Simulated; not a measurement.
What PBE and CCSD(T) cost for Sn2Te2

Sn2Te2 has 4 atoms, and is taken here as neutral and with spin multiplicity 5, which need not be its ground state. A run at the CCSD(T)/def2-SVP level (104 basis functions) took 24 s, on 4 threads of an Arm Neoverse V1, building on an earlier run. Every run below took under a minute.

Neighbour distances: Sn–Te 2.92 Å. Single points, run with an electronic-structure code. Settings: unrestricted; no search from other starts. Each one ran with 4 threads of an Arm Neoverse V1.

Method     Basis                      Energy (hartree)  Correlation energy (hartree)  Wall time  Notes
PBE-D4     def2-TZVP (200 functions)  −964.71173        –                             4.2 s      core potential; started from an earlier run
revPBE-D4  def2-TZVP (200 functions)  −964.91522        –                             4.3 s      core potential; started from an earlier run
r²SCAN-D4  def2-TZVP (200 functions)  −965.08272        –                             12 s       core potential; started from an earlier run
HF         STO-3G (108 functions)     −25020.94804      –                             4.1 s
PBE0-D4    def2-TZVP (200 functions)  −964.74852        –                             24 s       core potential; started from an earlier run
MP2        def2-TZVP (200 functions)  −962.24554        −1.45723                      20 s       16 frozen orbitals; core potential; started from an earlier run
CCSD(T)    def2-SVP (104 functions)   −961.15984        −0.40328                      24 s       16 frozen orbitals; core potential; started from an earlier run

No ratio to PBE-D4/def2-TZVP is drawn for the higher levels, because of different settings or a start from an earlier run.

The CCSD(T)/def2-SVP run was launched with:
    dft run in.yaml --threads 4 --pin off --events-out ev --progress --plain --max-ram 4787MiB

Each time is the wall time of a single run on a host shared with other jobs, which makes it rough. The times of the program are those of a development build of December 2026. Results belong to these settings; their convergence is not shown here.
